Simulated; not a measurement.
# The cost of calculations on Mg32AsSe31

The system is a supercell of composition Mg32AsSe31 with a charge of −1 per cell. A run at the HSE06 level (64 atoms, 1×1×1 shifted k mesh) finished in 42 s, on one NVIDIA GB300 GPU and 8 threads of an Arm Neoverse V2. Every run below took under a minute.

Cell: 64 atoms, edges of 10.899 Å, angles of 90°, 20.23 Å³ per atom. Single point with forces, populations and analysis of states, run with an electronic-structure code. Settings: plane waves to 420 eV with PAW; a 1×1×1 shifted k mesh; no spin polarisation; symmetry off. HSE06 took 42 s on one NVIDIA GB300 GPU and 8 threads of an Arm Neoverse V2. Result: gap 3.03 eV, largest force 0.025 eV/Å.

Starting cell: 64 atoms, edges of 10.899 Å, angles of 90°, 20.23 Å³ per atom. Its atoms' positions may differ from those above. Relaxation of the atoms, run with an electronic-structure code. Further output: populations. Settings: plane waves to 420 eV with PAW; a 1×1×1 shifted k mesh; no spin polarisation; symmetry off. PBEsol took 6.1 s on one NVIDIA GB300 GPU and 8 threads of an Arm Neoverse V2. Result: gap 2.15 eV.

The HSE06 run was launched with `dft run in.yaml --threads 8 --pin off --max-ram 118750MiB --runs-dir r --events-out ev --progress --plain --backend cuda --devices 0,`.

Each time is the wall time of a single run on a host shared with other jobs, which makes it rough. Other jobs may have used the GPU too. The times of the program are those of a development build of December 2026. Gaps lie between the cell's highest filled and lowest empty level on the k mesh. The results hold for the settings shown, and need not be converged.
